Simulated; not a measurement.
The cost of calculations on GaBH

GaBH has 3 atoms, and is taken here with a charge of +1 and with spin multiplicity 5, which need not be its ground state. A run at the full CI/6-31G level (40 basis functions) finished in 21 s, on 1 thread of an AMD EPYC 7B13 (Zen 3).

Neighbour distances: Ga–B 1.90 Å, Ga–H 1.54 Å. Single points, run with an electronic-structure code. Settings: 6-31G (40 functions). Each run used 1 thread of an AMD EPYC 7B13 (Zen 3).

Method    Energy (hartree)  Correlation energy (hartree)  Wall time  Notes
PBE       −1948.98393       –                             0.88 s     unrestricted
B97M-V    −1948.95060       –                             3.2 s      unrestricted
r²SCAN    −1949.29136       –                             1.7 s      unrestricted
HF        −1947.61710       –                             0.51 s     unrestricted
B3LYP     −1949.36302       –                             1.2 s      unrestricted
HSE06     −1949.02739       –                             1.5 s      unrestricted
PBE0      −1949.02887       –                             1.1 s      unrestricted
B2PLYP    −1948.86063       –                             1.4 s      15 frozen orbitals; unrestricted
RPA@PBE   −1947.72325       −0.13866                      1.4 s      15 frozen orbitals; unrestricted
CCSD(T)   −1947.68045       −0.06335                      1.5 s      15 frozen orbitals; unrestricted
CCSDT(Q)  −1947.68181       −0.06469                      3.5 s      15 frozen orbitals; unrestricted
full CI   −1947.68145       –                             21 s       15 frozen orbitals; restricted open-shell

No ratio to PBE is drawn for the higher levels, because of different settings or searches for a lower state. CCSDT(Q) lies 1.36 millihartree below CCSD(T). The T1 diagnostic reaches 0.082, so coupled cluster is less dependable here than usual.

The full CI run was launched with:
    dft run in.yaml --threads 1 --pin off --events-out ev --progress --plain --max-ram 2393MiB

Times are wall-clock times, each measured once on a shared host, where other jobs can slow it. The program was a development build of December 2026, and later builds may differ in speed. Unless noted, its times include a search for a lower state from other starts. Results belong to these settings; their convergence is not shown here.
